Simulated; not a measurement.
PbS2: results and run times by method

PbS2 has 3 atoms, and is taken here with a charge of +1 and with spin multiplicity 2. A run at the CCSD(T)/def2-TZVPP level (134 basis functions) took 12 s, on 4 threads of an Intel Xeon Platinum 8259CL (Cascade Lake), building on an earlier run.

Neighbour distances: Pb–S 2.60 Å, S–S 2.01 Å. Single points, run with an electronic-structure code. Settings: unrestricted; no search from other starts; core potential; started from an earlier run. Hardware for each run: 4 threads of an Intel Xeon Platinum 8259CL (Cascade Lake).

Method        Basis                       Energy (hartree)  Correlation energy (hartree)  Wall time  Notes
PBE-D4        def2-TZVP (124 functions)   −988.77695        –                             1.3 s
r²SCAN-D4     def2-TZVP (124 functions)   −989.10856        –                             2.8 s
B3LYP-D4      def2-TZVP (124 functions)   −989.17577        –                             2.1 s
CAM-B3LYP-D4  def2-TZVP (124 functions)   −989.05175        –                             2.7 s
ωB97M-V       def2-TZVP (124 functions)   −988.95119        –                             4.8 s
MP2           def2-TZVP (124 functions)   −987.42511        −0.69843                      2.1 s      14 frozen orbitals
RPA@PBE       def2-TZVP (124 functions)   −987.68346        −1.00418                      2.3 s      14 frozen orbitals
CCSD(T)       def2-TZVPP (134 functions)  −987.45364        −0.72683                      12 s       14 frozen orbitals

No ratio to PBE-D4/def2-TZVP is drawn for the higher levels, because of different settings or a start from an earlier run.

The CCSD(T)/def2-TZVPP run was launched with:
    dft run in.yaml --threads 4 --pin off --events-out ev --progress --plain --max-ram 3916MiB

Times are wall-clock times, each measured once on a shared host, where other jobs can slow it. The program was a development build of December 2026, and later builds may differ in speed. Results belong to these settings; their convergence is not shown here.
